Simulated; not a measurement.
# What PBE and PBE0 cost for K2Sn2Cl6

K2Sn2Cl6 has 10 atoms, and is taken here as neutral and with spin multiplicity 3, which need not be its ground state. A run at the PBE0-D4/def2-TZVP level (388 basis functions) needed 1.8 min, on 6 threads of an Intel Xeon at 2.5 GHz.

Neighbour distances: K–Sn 3.76 to 3.81 Å, Sn–Cl 2.49 to 2.59 Å, K–K 4.08 Å, K–Cl 2.98 to 3.21 Å. Single points, computed with an electronic-structure code. Settings: def2-TZVP (388 functions); unrestricted; no search from other starts; core potential. Hardware for each run: 6 threads of an Intel Xeon at 2.5 GHz.

| Method | Energy (hartree) | Wall time | Notes |
| --- | --- | --- | --- |
| PBE-D4 | −4388.60720 | 35 s | started from an earlier run |
| r²SCAN-D4 | −4390.07641 | 90 s | started from an earlier run |
| PBE0-D4 | −4388.93084 | 1.8 min |  |

No ratio to PBE-D4 is drawn for r²SCAN-D4 or PBE0-D4, because of different settings or a start from an earlier run.

The PBE0-D4 run was launched with `dft run in.yaml --threads 6 --pin off --events-out ev --progress --plain --max-ram 7833MiB`.

Each time is the wall time of a single run on a host shared with other jobs, which makes it rough. The times of the program are those of a development build of December 2026. Results belong to these settings; their convergence is not shown here.
